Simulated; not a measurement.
# What LDA and CCSD(T) cost for C4H4Se

C4H4Se (SMILES C#C[Se]C=C) has 9 atoms, and is taken here as neutral and with spin multiplicity 1. A run at the CCSD(T)/def2-TZVPP level (228 basis functions) took 2.5 min, on 4 threads of an Arm Neoverse V1. Every run below took under five minutes.

Neighbour distances: C–Se 1.82 to 1.90 Å, C–C 1.20 to 1.32 Å, C–H 1.06 to 1.08 Å. Single points, computed with an electronic-structure code. Each one ran with 4 threads of an Arm Neoverse V1.

| Method | Basis | Energy (hartree) | Correlation energy (hartree) | HOMO–LUMO gap (eV) | Dipole (D) | Wall time | Notes |
| --- | --- | --- | --- | --- | --- | --- | --- |
| LDA | def2-TZVPP (228 functions) | −2551.46603 | – | 3.94 | – | 1.1 s |  |
| revPBE-D4 | def2-TZVPP (228 functions) | −2556.11788 | – | 4.02 | – | 1.9 s |  |
| B97M-V | def2-TZVPP (228 functions) | −2555.90004 | – | 4.48 | – | 8.5 s |  |
| r²SCAN-D4 | def2-TZVPP (228 functions) | −2556.22664 | – | 4.38 | 0.99 | 4.6 s | also forces |
| HSE06-D4 | def2-TZVPP (228 functions) | −2555.85367 | – | 5.18 | – | 3.1 s |  |
| LC-ωPBE | def2-TZVPP (228 functions) | −2555.87753 | – | 10.74 | – | 2.5 s |  |
| PBE0-D4 | def2-TZVPP (228 functions) | −2555.85984 | – | 5.95 | – | 2.9 s |  |
| PBE-QIDH | def2-TZVPP (228 functions) | −2555.50913 | – | – | – | 5.5 s | 13 frozen orbitals |
| MP2 | def2-QZVPP (437 functions) | −2554.88411 | −1.23547 | – | – | 22 s | 13 frozen orbitals |
| RPA@PBE | def2-TZVPP (228 functions) | −2554.94544 | −1.40709 | – | – | 5.5 s | 13 frozen orbitals |
| CCSD(T) | def2-TZVPP (228 functions) | −2554.55695 | −0.96215 | – | – | 2.5 min | 13 frozen orbitals |

At the same numerical settings on the same kind of machine, PBE-QIDH/def2-TZVPP took about 4.8 times as long as LDA/def2-TZVPP, RPA@PBE/def2-TZVPP about 4.8 times and CCSD(T)/def2-TZVPP about 130 times. No ratio to LDA/def2-TZVPP is drawn for r²SCAN-D4/def2-TZVPP or MP2/def2-QZVPP, since the runs differ in settings.

The CCSD(T)/def2-TZVPP run was launched with `dft run in.yaml --threads 4 --pin off --events-out ev --progress --plain --max-ram 10444MiB`.

Times are wall-clock times, each measured once on a shared host, where other jobs can slow it. The times of the program are those of a development build of December 2026. Unless noted, its times include a search for a lower state from other starts. The results hold for the settings shown, and need not be converged.
